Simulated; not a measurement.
# Timings for SiNH2Br: PBE0 and CCSD(T)

SiNH2Br has 5 atoms, and is taken here with a charge of −1 and with spin multiplicity 2. A run at the CCSD(T)/def2-SVP level (74 basis functions) needed 8.0 s, on 4 threads of an Arm Neoverse V1. Every run below took under ten seconds.

Neighbour distances: Si–Br 2.32 Å, Si–N 1.71 Å, N–H 1.01 Å. Single point, computed with an electronic-structure code. Settings: def2-TZVPD (155 functions); unrestricted; no search from other starts. PBE0 took 4.2 s on 2 threads of an Intel Xeon Platinum 8259CL (Cascade Lake). Result: energy −2919.21143 hartree.

Another geometry was used too. Neighbour distances: Si–Br 2.67 Å, Si–N 1.56 Å, N–H 0.92 to 1.23 Å. The geometry need not be a minimum. Single point, run with an electronic-structure code. Settings: def2-SVP (74 functions); unrestricted. CCSD(T) (15 frozen orbitals) took 8.0 s on 4 threads of an Arm Neoverse V1. Result: energy −2916.97755 hartree, correlation energy −0.51507 hartree.

The CCSD(T)/def2-SVP run was launched with `dft run in.yaml --threads 4 --pin off --events-out ev --progress --plain --max-ram 10444MiB`.

Each time is the wall time of a single run on a host shared with other jobs, which makes it rough. The program was a development build of December 2026, and later builds may differ in speed. Unless noted, its times include a search for a lower state from other starts. The results hold for the settings shown, and need not be converged.
